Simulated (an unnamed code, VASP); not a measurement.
# The cost of calculations on ClF5

The system is a crystal of composition ClF5. A relaxation of cell and atoms at the r²SCAN+rVV10 level (6 atoms, 4×8×8 k mesh) took 2.4 h in VASP, with 1 MPI rank on an Intel Xeon.

Starting cell: 6 atoms, space group Cmmm, edges of 5.721, 4.552 and 4.552 Å, angles of 39.5°, 90° and 90°, 12.58 Å³ per atom. Relaxation of cell and atoms, run with VASP 6.6.1. Settings: plane waves to 660 eV with PAW (Cl, F); a 4×8×8 k mesh; no spin polarisation. r²SCAN+rVV10 took 2.4 h with 1 MPI rank on an Intel Xeon. Result: relaxed volume 11.44 Å³/atom, no gap.

The time of r²SCAN+rVV10 includes a first relaxation with PBE, which took 40 min.

Starting cell: 6 atoms, space group Amm2, edges of 4.388, 7.116 and 7.116 Å, angles of 21.9°, 90° and 90°, 13.79 Å³ per atom. Relaxation of cell and atoms, computed with the unnamed code. Settings: plane waves to 420 eV with PAW; a 6×8×8 k mesh; no spin polarisation; PBEsol. Result: relaxed volume 12.58 Å³/atom, no gap.

Each step of the r²SCAN+rVV10 run was launched with `mpirun -np 1 vasp_std > vasp.out`.

Times are wall-clock times, each measured once on a host shared with other jobs, which makes it rough. The results hold for the settings shown, and need not be converged.
